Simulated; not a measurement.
# C6H2N4 at 3 levels of theory: results, times and hardware

C6H2N4 (SMILES N#Cc1cc(C#N)ncn1) has 12 atoms, and is taken here as neutral and with spin multiplicity 1. A run at the CCSD(T)/def2-SVP level (150 basis functions) finished in 92 s, on 2 threads of an Arm Neoverse V2. Every run below took under five minutes.

Neighbour distances: C–N 1.16 to 1.33 Å, C–C 1.40 to 1.44 Å, C–H 1.09 to 1.10 Å. Single points, run with an electronic-structure code. Hardware for each run: 2 threads of an Arm Neoverse V2.
- MP2 (def2-TZVPP, 338 functions; 10 frozen orbitals): 27 s; energy −447.95523 hartree, correlation energy −1.66114 hartree
- CCSD(T) (def2-SVP, 150 functions; 10 frozen orbitals): 92 s; energy −447.24055 hartree, correlation energy −1.45601 hartree

No cost ratio is given, since the runs differ in settings.

Another geometry was used too. Neighbour distances: C–N 1.14 to 1.33 Å, C–C 1.40 to 1.43 Å, C–H 1.08 Å. Single point, run with an electronic-structure code. Settings: def2-SVP (150 functions); no search from other starts. r²SCAN-D4 took 2.8 s on 2 threads of an Arm Neoverse V2. Result: energy −448.20305 hartree, HOMO–LUMO gap 3.38 eV.

The CCSD(T)/def2-SVP run was launched with `dft run input.yaml --threads 2 --pin off --max-ram 5220MiB --events-out events.jsonl --progress --plain --runs-dir runs`.

Times are wall-clock times, each measured once on a shared host, where other jobs can slow it. The times of the program are those of a development build of December 2026. Unless noted, its times include a search for a lower state from other starts. The results hold for the settings shown, and need not be converged.
